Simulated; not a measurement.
# C5H11BO: results and run times by method

C5H11BO (SMILES BC1COC(C)C1) has 18 atoms, and is taken here as neutral and with spin multiplicity 1. A run at the CCSD(T)/def2-SVP level (153 basis functions) finished in 2.3 min, on 2 threads of an Arm Neoverse N1.

Neighbour distances include: C–O 1.41 to 1.42 Å, C–C 1.52 to 1.55 Å, B–C 1.55 Å, C–H 1.10 to 1.12 Å. Single points, computed with an electronic-structure code. Each one ran with 2 threads of an Arm Neoverse N1.
- MP2 (def2-TZVPP, 371 functions; 7 frozen orbitals): 35 s; energy −296.55740 hartree, correlation energy −1.18763 hartree
- CCSD(T) (def2-SVP, 153 functions; 7 frozen orbitals): 2.3 min; energy −296.11441 hartree, correlation energy −1.07367 hartree

No cost ratio is given, since the runs differ in settings.

Another geometry was used too. Neighbour distances include: C–O 1.42 Å, C–C 1.53 to 1.54 Å, B–C 1.58 Å, C–H 1.09 to 1.10 Å. Single point, computed with an electronic-structure code. Settings: def2-SVP (153 functions); no search from other starts. r²SCAN-D4 took 6.6 s on 2 threads of an Arm Neoverse N1. Result: energy −296.78718 hartree, HOMO–LUMO gap 3.79 eV.

The CCSD(T)/def2-SVP run was launched with `dft run input.yaml --threads 2 --pin off --max-ram 5220MiB --events-out events.jsonl --progress --plain --runs-dir runs`.

Times are wall-clock times, each measured once on a shared host, where other jobs can slow it. The program was a development build of December 2026, and later builds may differ in speed. Unless noted, its times include a search for a lower state from other starts. Results belong to these settings; their convergence is not shown here.
